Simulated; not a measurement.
# The cost of calculations on CH4AlBSi

CH4AlBSi has 8 atoms, and is taken here as neutral and with spin multiplicity 1. A run at the CCSD(T)/def2-TZVPP level (202 basis functions) needed 29 s, on 2 threads of an Intel Xeon Platinum 8488C (Sapphire Rapids). Every run below took under a minute.

Neighbour distances include: Si–C 1.68 Å, Al–C 1.96 Å, Al–B 2.05 Å, C–H 1.09 Å. Single points, run with an electronic-structure code. Settings: def2-TZVPP (202 functions). Each run used 2 threads of an Intel Xeon Platinum 8488C (Sapphire Rapids).
- PBE-D4: 1.6 s; energy −596.84458 hartree
- r²SCAN-D4: 2.7 s; energy −597.11828 hartree
- B3LYP-D4: 2.1 s; energy −597.28067 hartree
- PBE0-D4: 2.2 s; energy −596.89693 hartree, HOMO–LUMO gap 3.65 eV
- ωB97M-V: 6.5 s; energy −597.14700 hartree
- CCSD(T) (12 frozen orbitals): 29 s; energy −596.17063 hartree, correlation energy −0.52440 hartree

On like hardware and at like settings, r²SCAN-D4 took about 1.7 times as long as PBE-D4, ωB97M-V about 4.2 times and CCSD(T) about 19 times.

The CCSD(T) run was launched with `dft run in.yaml --threads 2 --pin off --events-out ev --progress --plain --max-ram 4352MiB`.

Each time is the wall time of a single run on a host shared with other jobs, which makes it rough. The program was a development build of December 2026, and later builds may differ in speed. Unless noted, its times include a search for a lower state from other starts. The results hold for the settings shown, and need not be converged.
